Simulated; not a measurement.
The cost of calculations on CH9B3N4

CH9B3N4 (SMILES CN1BNB(N)NB1) has 17 atoms, and is taken here as neutral and with spin multiplicity 1. A run at the CCSD(T)/def2-SVP level (157 basis functions) took 2.6 min, on 2 threads of an Arm Neoverse N1.

Neighbour distances include: C–N 1.46 Å, B–N 1.42 to 1.45 Å, N–H 1.02 Å, C–H 1.11 Å. Single points, computed with an electronic-structure code. Hardware for each run: 2 threads of an Arm Neoverse N1.

Method   Basis                       Energy (hartree)  Correlation energy (hartree)  Wall time  Notes
MP2      def2-TZVPP (374 functions)  −336.67570        −1.28969                      33 s       8 frozen orbitals
CCSD(T)  def2-SVP (157 functions)    −336.16133        −1.14851                      2.6 min    8 frozen orbitals

No cost ratio is given, since the runs differ in settings.

Another geometry was used too. Neighbour distances include: C–N 1.45 Å, B–N 1.41 to 1.43 Å, N–H 1.00 to 1.01 Å, C–H 1.09 Å. Single point, run with an electronic-structure code. Settings: def2-SVP (157 functions); no search from other starts. r²SCAN-D4 took 6.6 s on 2 threads of an Arm Neoverse N1. Result: energy −336.92468 hartree, HOMO–LUMO gap 5.77 eV.

The CCSD(T)/def2-SVP run was launched with:
    dft run input.yaml --threads 2 --pin off --max-ram 5220MiB --events-out events.jsonl --progress --plain --runs-dir runs

Times are wall-clock times, each measured once on a shared host, where other jobs can slow it. The times of the program are those of a development build of December 2026. Unless noted, its times include a search for a lower state from other starts. The results hold for the settings shown, and need not be converged.
